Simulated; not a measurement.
# SrNbO3 at 2 levels of theory: results, times and hardware

The system is a crystal of composition SrNbO3. A run at the r²SCAN level (10 atoms, 6×6×6 k mesh) needed 4.3 min, on 1 thread of an Arm Neoverse V2.

Starting cell: 10 atoms, space group P-31m, edges of 5.570, 5.570 and 5.437 Å, angles of 90°, 90° and 120°, 14.61 Å³ per atom. Relaxation of cell and atoms, run with an electronic-structure code. Settings: plane waves to 420 eV with PAW; a 3×3×2 k mesh; no spin polarisation. PBE took 48 s on 1 thread of an Arm Neoverse V2. Result: relaxed volume 16.71 Å³/atom, no gap.

Another cell: 10 atoms, space group P-31m, edges of 6.101, 6.101 and 5.134 Å, angles of 90°, 90° and 120°, 16.55 Å³ per atom. Single point with forces, stress and populations, computed with an electronic-structure code. Settings: plane waves to 500 eV with PAW; a 6×6×6 k mesh; spin-polarised. r²SCAN took 4.3 min on 1 thread of an Arm Neoverse V2. Result: gap 0.04 eV, pressure −2.5 GPa, largest force 0.179 eV/Å, net moment 0.02 μB.

The r²SCAN run was launched with `dft run input.yaml --threads 1 --pin off --max-ram 2560MiB --backend cpu --events-out ev --progress --plain --runs-dir out`.

Each time is the wall time of a single run on a host shared with other jobs, which makes it rough. The program was a development build of December 2026, and later builds may differ in speed. With spin, its times can include a search for a lower state. Gaps are read on the k mesh, which can miss the band edges. The 3×3×2 mesh is coarse, and a denser one would cost more. Some runs may not have reached the lowest state. The results hold for the settings shown, and need not be converged.
